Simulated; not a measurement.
The cost of calculations on Au3

Au3 has 3 atoms, and is taken here with a charge of −1 and with spin multiplicity 3, which need not be its ground state. A run at the RPA@PBE/def2-TZVPD level (129 basis functions) needed 4.8 s, on 4 threads of an Arm Neoverse V2, building on an earlier run. Every run below took under a minute.

Neighbour distances: Au–Au 2.73 Å. Single points, run with an electronic-structure code. Settings: def2-TZVPD (129 functions); unrestricted; core potential; started from an earlier run. Each one ran with 4 threads of an Arm Neoverse V2.

Method     Energy (hartree)  Correlation energy (hartree)  Wall time  Notes
PBE-D4     −407.45700        –                             2.5 s      no search from other starts
revPBE-D4  −407.59110        –                             2.0 s      no search from other starts
r²SCAN-D4  −407.50160        –                             6.0 s      no search from other starts
HF         −404.45283        –                             1.2 s      no search from other starts
PBE0-D4    −407.30448        –                             3.4 s
ωB97M-V    −407.03625        –                             12 s       no search from other starts
ωB97X-V    −407.18450        –                             8.5 s      no search from other starts
B2PLYP     −406.73432        –                             4.9 s      no frozen orbitals; no search from other starts
RPA@PBE    −406.05780        −1.68323                      4.8 s      no frozen orbitals; no search from other starts

No ratio to PBE-D4 is drawn for the higher levels, because of different settings or a start from an earlier run.

The RPA@PBE run was launched with:
    dft run in.yaml --threads 4 --pin off --events-out ev --progress --plain --max-ram 3916MiB

Times are wall-clock times, each measured once on a host shared with other jobs, which makes it rough. The program was a development build of December 2026, and later builds may differ in speed. Unless noted, its times include a search for a lower state from other starts. The results hold for the settings shown, and need not be converged.
